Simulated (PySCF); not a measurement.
# Timings for C6H7NSe: ωB97X and PBE0

C6H7NSe (SMILES C=Cc1[se]ncc1C) has 15 atoms, and is taken here as neutral and with spin multiplicity 1. An NMR calculation at the PBE0/pcSseg-1 level (195 basis functions) took 46 s in PySCF, on 1 thread of an Intel Xeon at 2.6 GHz. Every run below took under five minutes.

Neighbour distances include: N–Se 1.77 Å, C–Se 1.88 Å, C–N 1.30 Å, C–C 1.33 to 1.49 Å. NMR calculations, computed with PySCF 2.14.0 (with in-house routines). Settings: density fitting. Each run used 1 thread of an Intel Xeon at 2.6 GHz.

| Method | Basis | Mean C shielding (ppm) | Mean H shielding (ppm) | HOMO–LUMO gap (eV) | Wall time | Notes |
| --- | --- | --- | --- | --- | --- | --- |
| PBE0 | pcSseg-1 (195 functions) | 60.5 | 26.77 | 5.01 | 46 s | also field gradients |
| ωB97X | def2-SVPD (237 functions) | 77.3 | 27.03 | 9.03 | 62 s |  |

No ratio is drawn from the two times, since the runs differ in settings.

Each time is the wall time of a single run on a shared host, where other jobs can slow it. The results hold for the settings shown, and need not be converged.
